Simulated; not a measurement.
# The cost of calculations on CH5ClSn

CH5ClSn has 8 atoms, and is taken here as neutral and with spin multiplicity 1. A geometry optimisation at the B3LYP-D4/def2-SVP level (83 basis functions) took 48 s, on 1 thread of an Arm Neoverse V1. Every run below took under a minute.

Neighbour distances at the start: Sn–Cl 2.41 Å, Sn–H 1.81 Å, C–H 1.10 to 1.11 Å. No bond of normal length joins SnHCl and CH4, which come within 2.65 Å. Geometry optimisation, computed with an electronic-structure code. Settings: def2-SVP (83 functions); core potential. B3LYP-D4 took 48 s on 1 thread of an Arm Neoverse V1. Result: energy −715.56960 hartree, dipole 2.78 D.

Neighbour distances at the start: Sn–Cl 2.42 Å, Sn–H 1.81 Å, C–H 1.10 to 1.11 Å. No bond of normal length joins SnHCl and CH4, which come within 2.92 Å. Geometry optimisation, computed with an electronic-structure code. Settings: def2-SVP (83 functions); core potential. PBE-D4 took 34 s on 1 thread of an Arm Neoverse N1. Result: energy −715.21211 hartree, dipole 2.70 D.

The B3LYP-D4 run was launched with `dft run input.yaml --threads 1 --pin off --max-ram 2048MiB --backend cpu --events-out ev --progress --plain --runs-dir out`.

Each time is the wall time of a single run on a shared host, where other jobs can slow it. The times of the program are those of a development build of December 2026. Unless noted, its times include a search for a lower state from other starts. Results belong to these settings; their convergence is not shown here.
